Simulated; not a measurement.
# AsNH4O: results and run times by method

AsNH4O (SMILES N[AsH]O) has 7 atoms, and is taken here as neutral and with spin multiplicity 1. A run at the CCSD(T)/def2-TZVPP level (166 basis functions) took 54 s, on 2 threads of an Arm Neoverse V1. Every run below took under a minute.

Neighbour distances include: As–O 1.81 Å, As–N 1.83 Å, As–H 1.52 Å, O–H 0.96 Å. Single points, computed with an electronic-structure code. Each run used 2 threads of an Arm Neoverse V1.

| Method | Basis | Energy (hartree) | Correlation energy (hartree) | HOMO–LUMO gap (eV) | Dipole (D) | Wall time | Notes |
| --- | --- | --- | --- | --- | --- | --- | --- |
| BLYP-D4 | def2-TZVPP (166 functions) | −2368.35763 | – | 5.20 | – | 1.7 s |  |
| revPBE-D4 | def2-TZVPP (166 functions) | −2368.12512 | – | 5.31 | – | 1.7 s |  |
| B97M-V | def2-TZVPP (166 functions) | −2367.88441 | – | 5.83 | – | 7.5 s |  |
| r²SCAN-D4 | def2-TZVPP (166 functions) | −2368.25420 | – | 5.87 | 1.43 | 4.4 s | also forces |
| BHLYP-D4 | def2-TZVPP (166 functions) | −2368.24507 | – | 9.25 | – | 2.6 s |  |
| HSE06-D4 | def2-TZVPP (166 functions) | −2367.91167 | – | 6.57 | – | 2.8 s |  |
| PBE0-D4 | def2-TZVPP (166 functions) | −2367.91638 | – | 7.35 | – | 2.4 s |  |
| PBE-QIDH | def2-TZVPP (166 functions) | −2367.57392 | – | – | – | 4.5 s | 11 frozen orbitals |
| MP2 | def2-QZVPP (323 functions) | −2367.01449 | −1.05098 | – | – | 19 s | 11 frozen orbitals |
| RPA@PBE | def2-TZVPP (166 functions) | −2366.99696 | −1.13611 | – | – | 3.9 s | 11 frozen orbitals |
| CCSD(T) | def2-TZVPP (166 functions) | −2366.68515 | −0.77432 | – | – | 54 s | 11 frozen orbitals |

With matching settings and hardware, PBE-QIDH/def2-TZVPP took about 2.6 times as long as BLYP-D4/def2-TZVPP, RPA@PBE/def2-TZVPP about 2.3 times and CCSD(T)/def2-TZVPP about 32 times. No ratio to BLYP-D4/def2-TZVPP is drawn for r²SCAN-D4/def2-TZVPP or MP2/def2-QZVPP, since the runs differ in settings.

The CCSD(T)/def2-TZVPP run was launched with `dft run in.yaml --threads 2 --pin off --events-out ev --progress --plain --max-ram 4352MiB`.

Times are wall-clock times, each measured once on a host shared with other jobs, which makes it rough. The program was a development build of December 2026, and later builds may differ in speed. Unless noted, its times include a search for a lower state from other starts. The results hold for the settings shown, and need not be converged.
